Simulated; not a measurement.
# What PBE and PBE0 cost for CAlCl2NS

CAlCl2NS has 6 atoms, and is taken here with a charge of +1 and with spin multiplicity 2. A run at the PBE0-D4/def2-TZVP level (210 basis functions) took 19 s, on 2 threads of an AMD EPYC 7R13 (Zen 3). Every run below took under a minute.

Neighbour distances: Al–Cl 2.09 Å, C–S 1.58 Å, Al–N 1.77 Å, C–N 1.21 Å. Single points, run with an electronic-structure code. Settings: def2-TZVP (210 functions); unrestricted; no search from other starts. Hardware for each run: 2 threads of an AMD EPYC 7R13 (Zen 3).
- BLYP-D4 (started from an earlier run): 6.0 s; energy −1653.81653 hartree
- PBE-D4 (started from an earlier run): 5.5 s; energy −1653.02975 hartree
- PBE0-D4: 19 s; energy −1653.13963 hartree

No ratio to PBE-D4 is drawn for PBE0-D4, since the runs differ in settings.

The PBE0-D4 run was launched with `dft run in.yaml --threads 2 --pin off --events-out ev --progress --plain --max-ram 32768MiB --backend cpu`.

Each time is the wall time of a single run on a host shared with other jobs, which makes it rough. The program was a development build of December 2026, and later builds may differ in speed. The results hold for the settings shown, and need not be converged.
